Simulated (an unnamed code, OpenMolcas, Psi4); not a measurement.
# What PBE and CCSD(T) cost for C2H4N

C2H4N has 7 atoms, and is taken here as neutral and with spin multiplicity 2. A run at the CCSD(T)/def2-TZVPP level (149 basis functions) finished in 42 s in the unnamed code, on 2 threads of an Arm Neoverse V2.

Neighbour distances: C–N 1.31 Å, C–C 1.39 Å, N–H 1.02 Å, C–H 1.08 to 1.10 Å. Single points, run with the unnamed code. Settings: def2-TZVPP (149 functions); unrestricted. Hardware for each run: 2 threads of an Arm Neoverse V2.

| Method | Energy (hartree) | Correlation energy (hartree) | Wall time | Notes |
| --- | --- | --- | --- | --- |
| PBE-D4 | −133.18263 | – | 1.4 s |  |
| r²SCAN-D4 | −133.27590 | – | 3.2 s |  |
| B3LYP-D4 | −133.36461 | – | 1.9 s |  |
| PBE0-D4 | −133.19291 | – | 1.9 s |  |
| ωB97M-V | −133.28822 | – | 6.0 s |  |
| CCSD(T) | −133.06796 | −0.54683 | 42 s | 3 frozen orbitals |

No ratio to PBE-D4 is drawn for the higher levels, because of different settings or searches for a lower state. ⟨S²⟩ of the unrestricted determinant reaches 0.96, against 0.75 for a pure spin state.

Another geometry was used too. Neighbour distances: C–N 1.30 Å, C–C 1.38 Å, N–H 1.02 Å, C–H 1.07 to 1.10 Å. Single points with forces, computed with OpenMolcas 26.06. Settings: unrestricted. Each one ran with 1 thread of an Arm Neoverse V1.

| Method | Basis | Energy (hartree) | Dipole (D) |
| --- | --- | --- | --- |
| TPSS | pcseg-1 (62 functions) | −133.29697 | 1.79 |
| HF | def2-SVP (62 functions) | −132.36728 | 1.79 |
| PBE0 | def2-SVP (62 functions) | −133.03751 | 1.71 |

⟨S²⟩ of the unrestricted determinant reaches 0.95, against 0.75 for a pure spin state.

Another geometry was used too. Neighbour distances: C–N 1.33 Å, C–C 1.41 Å, N–H 1.04 Å, C–H 1.09 to 1.11 Å. Single point, computed with Psi4 1.11. Settings: def2-TZVPP (149 functions); unrestricted; density fitting; density fitting for correlation; MP2 (3 frozen orbitals). Result: energy −133.00304 hartree, correlation energy −0.48388 hartree.

⟨S²⟩ of the unrestricted determinant reaches 0.98, against 0.75 for a pure spin state.

The CCSD(T)/def2-TZVPP run was launched with `dft run in.yaml --threads 2 --pin off --events-out ev --progress --plain --max-ram 4352MiB`.

Each time is the wall time of a single run on a host shared with other jobs, which makes it rough. The times of the unnamed code are those of a development build of December 2026. Unless noted, its times include a search for a lower state from other starts. Results belong to these settings; their convergence is not shown here.
